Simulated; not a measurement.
# Pd2S at 5 levels of theory: results, times and hardware

Pd2S has 3 atoms, and is taken here with a charge of +1 and with spin multiplicity 2. A run at the B2PLYP/def2-TZVP level (117 basis functions) needed 6.5 s, on 4 threads of an Arm Neoverse V1, building on an earlier run. Every run below took under a minute.

Neighbour distances: Pd–S 2.17 Å. Single points, run with an electronic-structure code. Settings: def2-TZVP (117 functions); unrestricted; no search from other starts; core potential; started from an earlier run. Each run used 4 threads of an Arm Neoverse V1.

| Method | Energy (hartree) | Wall time | Notes |
| --- | --- | --- | --- |
| PBE-D4 | −653.64453 | 4.3 s | also forces |
| r²SCAN-D4 | −653.82045 | 11 s |  |
| PBE0-D4 | −653.59663 | 6.5 s |  |
| ωB97X-V | −653.60791 | 25 s |  |
| B2PLYP | −653.32373 | 6.5 s | 5 frozen orbitals |

No ratio to PBE-D4 is drawn for the higher levels, since the runs differ in settings. ⟨S²⟩ of the unrestricted determinant reaches 1.77, against 0.75 for a pure spin state.

The B2PLYP run was launched with `dft run in.yaml --threads 4 --pin off --events-out ev --progress --plain --max-ram 3916MiB`.

Times are wall-clock times, each measured once on a shared host, where other jobs can slow it. The times of the program are those of a development build of December 2026. Results belong to these settings; their convergence is not shown here.
